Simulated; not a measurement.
# Timings for C6H8N2Ni: BLYP, RPA@PBE and more

C6H8N2Ni has 17 atoms, and is taken here as neutral and with spin multiplicity 1. A run at the RPA@PBE/def2-TZVP level (341 basis functions) finished in 23 s, on 4 threads of an Arm Neoverse V1, building on an earlier run. Every run below took under a minute.

Neighbour distances: Ni–C 1.86 to 2.12 Å, C–N 1.17 Å, C–C 1.38 Å, C–H 1.09 Å. Single points, run with an electronic-structure code. Settings: def2-TZVP (341 functions); no search from other starts; started from an earlier run. Hardware for each run: 4 threads of an Arm Neoverse V1.

| Method | Energy (hartree) | Correlation energy (hartree) | HOMO–LUMO gap (eV) | Wall time | Notes |
| --- | --- | --- | --- | --- | --- |
| BLYP-D4 | −1851.39245 | – | 2.40 | 7.0 s |  |
| revPBE-D4 | −1851.24651 | – | 2.40 | 7.0 s |  |
| r²SCAN-D4 | −1851.17468 | – | 2.77 | 15 s |  |
| PBE0-D4 | −1850.70616 | – | 5.03 | 15 s |  |
| ωB97M-V | −1851.13934 | – | 9.43 | 34 s |  |
| MP2 | −1849.62406 | −2.03829 | – | 24 s | 13 frozen orbitals |
| RPA@PBE | −1850.48605 | −3.11829 | – | 23 s | 13 frozen orbitals |

No ratio to BLYP-D4 is drawn for the higher levels, because of a start from an earlier run.

The RPA@PBE run was launched with `dft run in.yaml --threads 4 --pin off --events-out ev --progress --plain --max-ram 4787MiB`.

Each time is the wall time of a single run on a host shared with other jobs, which makes it rough. The times of the program are those of a development build of December 2026. The results hold for the settings shown, and need not be converged.
